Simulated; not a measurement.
# CrNi3: results and run times by method

The system is a crystal of composition CrNi3. A run at the r²SCAN level (4 atoms, 14×14×14 k mesh) finished in 23 s, on 1 thread of an Intel Xeon at 2.8 GHz (Skylake/Cascade Lake).

Cell: 4 atoms, space group Fm-3m, edges of 3.985 Å, angles of 60°, 11.19 Å³ per atom. Single points with forces and stress, computed with an electronic-structure code. Settings: a 14×14×14 k mesh; no spin polarisation. Each run used 1 thread of an Intel Xeon at 2.8 GHz (Skylake/Cascade Lake).

| Method | Basis | Gap (eV) | Pressure (GPa) | Wall time |
| --- | --- | --- | --- | --- |
| PBE | PAW, 420 eV | none | −2.7 | 6.9 s |
| r²SCAN | PAW, 500 eV | none | −10.7 | 23 s |

No cost ratio is given, since the runs differ in settings.

The r²SCAN run was launched with `dft run input.yaml --threads 1 --pin off --max-ram 2560MiB --backend cpu --events-out ev --progress --plain --runs-dir out`.

Each time is the wall time of a single run on a shared host, where other jobs can slow it. The program was a development build of December 2026, and later builds may differ in speed. Results belong to these settings; their convergence is not shown here.
